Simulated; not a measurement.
# What PBE and CCSD(T) cost for AlH3BrF

AlH3BrF has 6 atoms, and is taken here as neutral and with spin multiplicity 1. A run at the CCSD(T)/def2-TZVPP level (163 basis functions) took 14 s, on 2 threads of an Intel Xeon 6975P-C (Granite Rapids). Every run below took under a minute.

Neighbour distances: Al–Br 2.79 Å, Al–F 1.67 Å, Br–H 1.43 Å, Al–H 1.58 Å. Single points, computed with an electronic-structure code. Each run used 2 threads of an Intel Xeon 6975P-C (Granite Rapids).

| Method | Basis | Energy (hartree) | Correlation energy (hartree) | HOMO–LUMO gap (eV) | Wall time | Notes |
| --- | --- | --- | --- | --- | --- | --- |
| LDA | def2-TZVPP (163 functions) | −2913.06861 | – | – | 0.65 s |  |
| PBE-D4 | def2-TZVPP (163 functions) | −2917.72561 | – | – | 1.0 s |  |
| B97M-V | def2-TZVPP (163 functions) | −2917.79979 | – | – | 3.7 s |  |
| r²SCAN-D4 | def2-TZVPP (163 functions) | −2918.26697 | – | – | 1.9 s |  |
| B3LYP-D4 | def2-TZVPP (163 functions) | −2918.41508 | – | – | 1.4 s |  |
| PBE0-D4 | def2-TZVPP (163 functions) | −2917.84043 | – | 7.32 | 1.5 s |  |
| ωB97M-V | def2-TZVPP (163 functions) | −2918.15728 | – | – | 4.1 s |  |
| PBE-QIDH | def2-TZVPP (163 functions) | −2917.43317 | – | – | 2.6 s | 15 frozen orbitals |
| MP2 | def2-QZVPP (306 functions) | −2916.68810 | −0.98363 | – | 8.5 s | 15 frozen orbitals |
| RPA@PBE | def2-TZVPP (163 functions) | −2916.59943 | −1.00106 | – | 2.2 s | 15 frozen orbitals |
| CCSD(T) | def2-TZVPP (163 functions) | −2916.31751 | −0.67524 | – | 14 s | 15 frozen orbitals |

With matching settings and hardware, PBE-QIDH/def2-TZVPP took about 2.6 times as long as PBE-D4/def2-TZVPP, RPA@PBE/def2-TZVPP about 2.2 times and CCSD(T)/def2-TZVPP about 14 times. No ratio to PBE-D4/def2-TZVPP is drawn for MP2/def2-QZVPP, since the runs differ in settings.

The CCSD(T)/def2-TZVPP run was launched with `dft run in.yaml --threads 2 --pin off --events-out ev --progress --plain --max-ram 4352MiB`.

Each time is the wall time of a single run on a shared host, where other jobs can slow it. The program was a development build of December 2026, and later builds may differ in speed. Unless noted, its times include a search for a lower state from other starts. Results belong to these settings; their convergence is not shown here.
